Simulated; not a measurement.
# C3H9FSi at 2 levels of theory: results, times and hardware

C3H9FSi has 14 atoms, and is taken here with a charge of −1 and with spin multiplicity 2. A run at the B2GP-PLYP/cc-pVTZ-DK level (280 basis functions) took 51 s, on 4 threads of an Arm Neoverse V2. Every run below took under a minute.

Neighbour distances include: Si–F 1.61 Å, Si–C 1.87 Å, C–C 1.53 Å, Si–H 1.49 Å. Single point with forces, run with an electronic-structure code. Settings: 6-31G (67 functions); unrestricted; density fitting. r²SCAN-D3(BJ)-ATM took 3.3 s on 4 threads of an Arm Neoverse V2. Result: energy −508.77349 hartree.

Another geometry was used too. Neighbour distances include: Si–F 1.71 Å, Si–C 1.96 Å, C–C 1.35 to 1.43 Å, Si–H 1.41 to 1.57 Å. The geometry need not be a minimum. Single point with forces, run with an electronic-structure code. Settings: cc-pVTZ-DK (280 functions); unrestricted. B2GP-PLYP (9 frozen orbitals) took 51 s on 4 threads of an Arm Neoverse V2. Result: energy −509.39268 hartree.

The B2GP-PLYP/cc-pVTZ-DK run was launched with `dft run in.yaml --threads 4 --pin off --events-out ev --progress --plain --max-ram 10444MiB`.

Each time is the wall time of a single run on a host shared with other jobs, which makes it rough. The times of the program are those of a development build of December 2026. Unless noted, its times include a search for a lower state from other starts. Results belong to these settings; their convergence is not shown here.
